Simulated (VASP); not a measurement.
# The cost of calculations on RaBr2

The system is a crystal of composition RaBr2. A run at the HSE06 level (3 atoms, 4×4×4 k mesh) finished in 16 min in VASP, with 1 MPI rank on an Intel Xeon Platinum 8375C (Ice Lake).

Cell: 3 atoms, space group Fm-3m, edges of 5.619 Å, angles of 60°, 41.81 Å³ per atom. Single points, computed with VASP 6.6.1. Settings: no spin polarisation.

| Method | Basis | k mesh | Gap (eV) | Pressure (GPa) | Wall time | Hardware | Notes |
| --- | --- | --- | --- | --- | --- | --- | --- |
| PBE | PAW (Br, Ra_sv), 500 eV | 4×4×4 | 4.23 | 0.0 | 27 s | 1 MPI rank, Intel Xeon |  |
| r²SCAN | PAW (Br, Ra_sv), 550 eV | 6×6×6 | 4.85 | −0.4 | 3.7 min | 1 MPI rank, AMD EPYC (Zen 5) | also fields on a grid |
| HSE06 | PAW (Br, Ra_sv), 400 eV | 4×4×4 | 5.35 | −0.4 | 16 min | 1 MPI rank, Intel Xeon Platinum 8375C (Ice Lake) |  |

No ratio to PBE is drawn for r²SCAN or HSE06, since the runs differ in hardware and settings. The times of r²SCAN and HSE06 include a first step with PBE, which took 41 s and 22 s.

Each step of the HSE06 run was launched with `mpirun -np 1 vasp_std > vasp.out`.

Each time is the wall time of a single run on a host shared with other jobs, which makes it rough. Gaps are read on the k mesh, which can miss the band edges. Results belong to these settings; their convergence is not shown here.
